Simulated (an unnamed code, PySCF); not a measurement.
# What PBE and CCSD(T) cost for C3H10SSi

C3H10SSi (SMILES CC(C)S[SiH3]) has 15 atoms, and is taken here as neutral and with spin multiplicity 1. A run at the CCSD(T)/def2-TZVPP level (317 basis functions) needed 4.7 s in the unnamed code, on one NVIDIA H100 GPU and 2 threads of an AMD EPYC 7R13 (Zen 3).

Neighbour distances include: Si–S 2.12 Å, C–S 1.84 Å, C–C 1.52 Å, Si–H 1.48 to 1.49 Å. Single points, computed with the unnamed code. Each one ran with one NVIDIA H100 GPU and 2 threads of an AMD EPYC 7R13 (Zen 3).

| Method | Basis | Energy (hartree) | Correlation energy (hartree) | HOMO–LUMO gap (eV) | Dipole (D) | Wall time | Notes |
| --- | --- | --- | --- | --- | --- | --- | --- |
| PBE-D4 | def2-TZVPP (317 functions) | −807.62085 | – | 5.03 | 1.60 | 2.6 s | also forces |
| r²SCAN-D4 | def2-TZVPP (317 functions) | −807.98181 | – | 5.59 | 1.69 | 2.8 s | also forces |
| B3LYP-D4 | def2-TZVPP (317 functions) | −808.17867 | – | 6.67 | 1.60 | 3.2 s | also forces |
| PBE0-D4 | def2-TZVPP (317 functions) | −807.70876 | – | 7.11 | – | 1.9 s |  |
| ωB97X-V | def2-TZVPP (317 functions) | −807.97356 | – | 11.49 | – | 2.8 s |  |
| B2PLYP | def2-TZVPP (317 functions) | −807.74063 | – | – | – | 2.6 s | 13 frozen orbitals |
| MP2 | def2-QZVPP (611 functions) | −806.90320 | −0.89818 | – | – | 4.0 s | 13 frozen orbitals |
| CCSD(T) | def2-TZVPP (317 functions) | −806.92452 | −0.94548 | – | – | 4.7 s | 13 frozen orbitals |

No ratio to PBE-D4/def2-TZVPP is drawn for the higher levels, because of different settings or a GPU on a shared host.

Another geometry was used too. Neighbour distances include: Si–S 2.14 Å, C–S 1.85 Å, C–C 1.52 Å, Si–H 1.45 to 1.46 Å. NMR calculations, computed with PySCF 2.14.0 (with in-house routines). Settings: density fitting. Hardware for each run: 1 thread of an Arm Neoverse N1.

| Method | Basis | Mean C shielding (ppm) | Mean H shielding (ppm) | HOMO–LUMO gap (eV) | Notes |
| --- | --- | --- | --- | --- | --- |
| KT2 | def2-TZVP (227 functions) | 155.6 | 29.21 | 4.91 |  |
| PBE0 | pcSseg-1 (149 functions) | 153.3 | 29.22 | 7.06 | also field gradients and fields on a grid |

No cost ratio is given, since the runs differ in settings.

The CCSD(T)/def2-TZVPP run was launched with `dft run in.yaml --threads 2 --pin off --events-out ev --progress --plain --max-ram 22528MiB --backend cuda --devices 0, --max-vram 18GiB`.

Each time is the wall time of a single run on a host shared with other jobs, which makes it rough. Other jobs may have used the GPU too. The unnamed code was a development build of December 2026, and later builds may differ in speed. Unless noted, its times include a search for a lower state from other starts. Results belong to these settings; their convergence is not shown here.
